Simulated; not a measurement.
# The cost of calculations on GaSi2H4ClF

GaSi2H4ClF has 9 atoms, and is taken here with a charge of +1 and with spin multiplicity 1. A run at the r²SCAN-D4/def2-SVP level (120 basis functions) took 1.9 s, on 2 threads of an Intel Xeon Platinum 8375C (Ice Lake).

Neighbour distances include: Ga–Cl 2.76 Å, Ga–Si 2.68 Å, Ga–F 1.75 Å, Si–Cl 2.05 Å. Single points, computed with an electronic-structure code. Hardware for each run: 2 threads of an Intel Xeon Platinum 8375C (Ice Lake).
- r²SCAN-D4 (def2-SVP, 120 functions; no search from other starts): 1.9 s; energy −3065.31142 hartree, HOMO–LUMO gap 4.36 eV
- HF (STO-3G, 54 functions): 0.42 s; energy −3026.93264 hartree

No ratio is drawn from the two times, since the runs differ in settings.

The r²SCAN-D4/def2-SVP run was launched with `dft run input.yaml --threads 2 --pin off --max-ram 4350MiB --events-out events.jsonl --progress --plain --runs-dir runs`.

Each time is the wall time of a single run on a shared host, where other jobs can slow it. The times of the program are those of a development build of December 2026. Unless noted, its times include a search for a lower state from other starts. The results hold for the settings shown, and need not be converged.
